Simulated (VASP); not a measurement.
# What PBE and r²SCAN cost for Sn4Ge3Te

The system is a crystal of composition Sn4Ge3Te. A run at the r²SCAN level (8 atoms, 8×8×4 k mesh) took 18 min in VASP, with 1 MPI rank on an Intel Xeon (Emerald Rapids).

Cell: 8 atoms, space group P4/mmm, edges of 4.207, 4.207 and 11.943 Å, angles of 90°, 26.43 Å³ per atom. Single points with forces and stress, computed with VASP 6.6.1. Settings: an 8×8×4 k mesh; no spin polarisation.

| Method | Basis | Gap (eV) | Pressure (GPa) | Largest force (eV/Å) | Wall time | Hardware |
| --- | --- | --- | --- | --- | --- | --- |
| PBE | PAW (Ge_d, Sn_d, Te), 500 eV | none | −0.1 | 0.008 | 6.7 min | 1 MPI rank, AMD EPYC (Zen 5) |
| r²SCAN | PAW (Ge_d, Sn_d, Te), 550 eV | none | −1.7 | 0.051 | 18 min | 1 MPI rank, Intel Xeon (Emerald Rapids) |

No ratio is drawn from the two times, since the runs differ in hardware and settings. The time of r²SCAN includes a first step with PBE, which took 5.7 min.

Each step of the r²SCAN run was launched with `mpirun -np 1 vasp_std > vasp.out`.

Times are wall-clock times, each measured once on a shared host, where other jobs can slow it. The results hold for the settings shown, and need not be converged.
